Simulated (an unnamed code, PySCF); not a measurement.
# How long does PBE0 take for CH10GeOSi2?

CH10GeOSi2 (SMILES [SiH3]C[SiH2][O][GeH3]) has 15 atoms, and is taken here as neutral and with spin multiplicity 1. A TDDFT calculation at the PBE0/def2-SVPD level (209 basis functions) finished in 30 s in PySCF, on 1 thread of an Arm Neoverse V2.

Neighbour distances include: Ge–O 1.73 Å, Si–O 1.63 Å, Si–C 1.90 Å, Ge–H 1.50 Å. Single points, computed with the unnamed code. Each run used 4 threads of an Arm Neoverse V1.
- r²SCAN-D4 (def2-SVP, 146 functions; no search from other starts): energy −2774.72518 hartree
- HF (STO-3G, 56 functions): energy −2740.10274 hartree

Neighbour distances include: Ge–O 1.73 Å, Si–O 1.63 Å, Si–C 1.90 Å, Ge–H 1.50 Å. TDDFT calculation with polarisability, computed with PySCF 2.14.0 (with in-house routines). Settings: def2-SVPD (209 functions); density fitting. PBE0 (6 singlets and 2 triplets) took 30 s on 1 thread of an Arm Neoverse V2. Result: lowest singlet excitation 6.80 eV, HOMO–LUMO gap 8.09 eV.

The r²SCAN-D4/def2-SVP run was launched with `dft run input.yaml --threads 4 --pin off --max-ram 7830MiB --events-out events.jsonl --progress --plain --runs-dir runs`.

Times are wall-clock times, each measured once on a shared host, where other jobs can slow it. The unnamed code was a development build of December 2026. Results belong to these settings; their convergence is not shown here.
